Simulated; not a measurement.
# What r²SCAN and PBE0 cost for CH2InN

CH2InN (SMILES C=[N][In]) has 5 atoms, and is taken here as neutral and with spin multiplicity 3, which need not be its ground state. A run at the PBE0/def2-TZVPD level (148 basis functions) needed 16 s, on 1 thread of an Intel Xeon at 2.5 GHz (Skylake/Cascade Lake). Every run below took under a minute.

Neighbour distances: In–N 2.13 Å, C–N 1.26 Å, C–H 1.13 Å. Single point, computed with an electronic-structure code. Settings: def2-TZVPD (148 functions); unrestricted; core potential. PBE0 took 16 s on 1 thread of an Intel Xeon at 2.5 GHz (Skylake/Cascade Lake). Result: energy −284.02821 hartree.

Another geometry was used too. Neighbour distances: In–N 2.07 Å, C–N 1.24 Å, C–H 1.10 Å. Single point, run with an electronic-structure code. Settings: def2-SVP (64 functions); unrestricted; no search from other starts; core potential. r²SCAN-D4 took 4.8 s on 1 thread of an Intel Xeon at 2.5 GHz (Skylake/Cascade Lake). Result: energy −284.04322 hartree.

The PBE0/def2-TZVPD run was launched with `dft run input.yaml --threads 1 --pin off --max-ram 2610MiB --events-out events.jsonl --progress --plain --runs-dir runs`.

Times are wall-clock times, each measured once on a shared host, where other jobs can slow it. The times of the program are those of a development build of December 2026. Unless noted, its times include a search for a lower state from other starts. Results belong to these settings; their convergence is not shown here.
